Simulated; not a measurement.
# What r²SCAN and CCSD(T) cost for C7H5FS

C7H5FS (SMILES C#Cc1cc(C)sc1F) has 14 atoms, and is taken here as neutral and with spin multiplicity 1. A run at the CCSD(T)/def2-SVP level (155 basis functions) needed 37 s, on 4 threads of an Arm Neoverse V2.

Neighbour distances: C–S 1.74 to 1.76 Å, C–F 1.33 Å, C–C 1.23 to 1.50 Å, C–H 1.08 to 1.11 Å. Single points, run with an electronic-structure code. Hardware for each run: 4 threads of an Arm Neoverse V2.

| Method | Basis | Energy (hartree) | Correlation energy (hartree) | Wall time | Notes |
| --- | --- | --- | --- | --- | --- |
| MP2 | def2-TZVPP (360 functions) | −766.52808 | −1.52009 | 10 s | 13 frozen orbitals |
| CCSD(T) | def2-SVP (155 functions) | −765.77246 | −1.32515 | 37 s | 13 frozen orbitals |

No ratio is drawn from the two times, since the runs differ in settings.

Another geometry was used too. Neighbour distances: C–S 1.73 to 1.75 Å, C–F 1.33 Å, C–C 1.20 to 1.49 Å, C–H 1.05 to 1.09 Å. Single point, run with an electronic-structure code. Settings: def2-SVP (155 functions); no search from other starts. r²SCAN-D4 took 1.8 s on 4 threads of an Arm Neoverse V2. Result: energy −767.07359 hartree.

The CCSD(T)/def2-SVP run was launched with `dft run input.yaml --threads 4 --pin off --max-ram 7830MiB --events-out events.jsonl --progress --plain --runs-dir runs`.

Each time is the wall time of a single run on a shared host, where other jobs can slow it. The times of the program are those of a development build of December 2026. Unless noted, its times include a search for a lower state from other starts. The results hold for the settings shown, and need not be converged.
